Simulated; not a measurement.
# BNH2Cl2: results and run times by method

BNH2Cl2 has 6 atoms, and is taken here with a charge of −1 and with spin multiplicity 2. A run at the r²SCAN0/cc-pVTZ level (156 basis functions) needed 49 s, on 1 thread of an Arm Neoverse V1. Every run below took under a minute.

Neighbour distances: B–Cl 1.76 Å, B–N 1.38 Å, N–H 1.01 Å. Single point, computed with an electronic-structure code. Settings: cc-pVTZ (156 functions); unrestricted; low accuracy setting. r²SCAN0 took 49 s on 1 thread of an Arm Neoverse V1. Result: energy −1001.21511 hartree.

Another geometry was used too. Neighbour distances: B–Cl 1.75 to 1.84 Å, B–N 1.50 Å, N–H 0.97 to 0.98 Å. The geometry need not be a minimum. Single point with forces, computed with an electronic-structure code. Settings: cc-pVTZ-DK (156 functions); unrestricted. B97M-V took 54 s on 2 threads of an AMD EPYC 7R13 (Zen 3). Result: energy −1003.94978 hartree.

The r²SCAN0/cc-pVTZ run was launched with `dft run input.yaml --threads 1 --pin off --max-ram 2610MiB --events-out events.jsonl --progress --plain --runs-dir runs`.

Times are wall-clock times, each measured once on a shared host, where other jobs can slow it. The times of the program are those of a development build of December 2026. Unless noted, its times include a search for a lower state from other starts. The results hold for the settings shown, and need not be converged.
